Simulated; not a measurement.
BSiHF: results and run times by method

BSiHF has 4 atoms, and is taken here as neutral and with spin multiplicity 2. A run at the CCSD(T)/def2-TZVPP level (118 basis functions) took 21 s, on 2 threads of an Arm Neoverse V2. Every run below took under a minute.

Neighbour distances: B–F 1.27 Å, Si–H 1.53 Å. No bond of normal length joins BF and SiH, which come within 2.93 Å. Single points, computed with an electronic-structure code. Settings: def2-TZVPP (118 functions); unrestricted. Hardware for each run: 2 threads of an Arm Neoverse V2.

Method     Energy (hartree)  Correlation energy (hartree)  Wall time  Notes
PBE-D4     −414.41703        –                             4.2 s
r²SCAN-D4  −414.61042        –                             10 s
B3LYP-D4   −414.73787        –                             4.7 s
PBE0-D4    −414.44709        –                             5.5 s
ωB97M-V    −414.65610        –                             17 s
CCSD(T)    −414.04878        −0.45302                      21 s       7 frozen orbitals

No ratio to PBE-D4 is drawn for the higher levels, because of different settings or searches for a lower state.

The CCSD(T) run was launched with:
    dft run in.yaml --threads 2 --pin off --events-out ev --progress --plain --max-ram 4352MiB

Each time is the wall time of a single run on a shared host, where other jobs can slow it. The times of the program are those of a development build of December 2026. Unless noted, its times include a search for a lower state from other starts. The results hold for the settings shown, and need not be converged.
